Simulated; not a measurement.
# Timings for CHBInLi: HF and r²SCAN

CHBInLi (SMILES [Li][B]=[CH][In]) has 5 atoms, and is taken here as neutral and with spin multiplicity 1. A run at the r²SCAN-D4/def2-SVP level (68 basis functions) finished in 1.2 s, on 2 threads of an Arm Neoverse V1. Every run below took under ten seconds.

Neighbour distances: In–C 2.28 Å, B–C 1.38 Å, Li–B 1.99 Å, C–H 1.09 Å. Single points, run with an electronic-structure code. Each one ran with 2 threads of an Arm Neoverse V1.

| Method | Basis | Energy (hartree) | Wall time | Notes |
| --- | --- | --- | --- | --- |
| r²SCAN-D4 | def2-SVP (68 functions) | −261.10520 | 1.2 s | no search from other starts; core potential |
| HF | STO-3G (43 functions) | −5752.42146 | 0.34 s |  |

No ratio is drawn from the two times, since the runs differ in settings.

The r²SCAN-D4/def2-SVP run was launched with `dft run input.yaml --threads 2 --pin off --max-ram 4350MiB --events-out events.jsonl --progress --plain --runs-dir runs`.

Times are wall-clock times, each measured once on a shared host, where other jobs can slow it. The times of the program are those of a development build of December 2026. Unless noted, its times include a search for a lower state from other starts. The results hold for the settings shown, and need not be converged.
